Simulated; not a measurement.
# C4H7GeNO: results and run times by method

C4H7GeNO (SMILES Cc1ocn[c]1[GeH3]) has 14 atoms, and is taken here as neutral and with spin multiplicity 1. A run at the CCSD(T)/def2-SVP level (151 basis functions) finished in 3.6 min, on 2 threads of an AMD EPYC (Zen 3).

Neighbour distances include: Ge–C 1.95 Å, C–O 1.36 to 1.38 Å, C–N 1.30 to 1.40 Å, C–C 1.38 to 1.48 Å. Single points, computed with an electronic-structure code. Each one ran with 2 threads of an AMD EPYC (Zen 3).

| Method | Basis | Energy (hartree) | Correlation energy (hartree) | Wall time | Notes |
| --- | --- | --- | --- | --- | --- |
| MP2 | def2-TZVPP (332 functions) | −2361.64408 | −1.33819 | 65 s | 15 frozen orbitals |
| CCSD(T) | def2-SVP (151 functions) | −2360.91098 | −1.19285 | 3.6 min | 15 frozen orbitals |

No ratio is drawn from the two times, since the runs differ in settings.

Another geometry was used too. Neighbour distances include: Ge–C 1.92 Å, C–O 1.34 to 1.36 Å, C–N 1.29 to 1.38 Å, C–C 1.37 to 1.48 Å. Single point, run with an electronic-structure code. Settings: def2-SVP (151 functions); no search from other starts. r²SCAN-D4 took 8.1 s on 2 threads of an AMD EPYC (Zen 3). Result: energy −2362.95512 hartree, HOMO–LUMO gap 5.18 eV.

The CCSD(T)/def2-SVP run was launched with `dft run input.yaml --threads 2 --pin off --max-ram 5220MiB --events-out events.jsonl --progress --plain --runs-dir runs`.

Each time is the wall time of a single run on a shared host, where other jobs can slow it. The program was a development build of December 2026, and later builds may differ in speed. Unless noted, its times include a search for a lower state from other starts. Results belong to these settings; their convergence is not shown here.
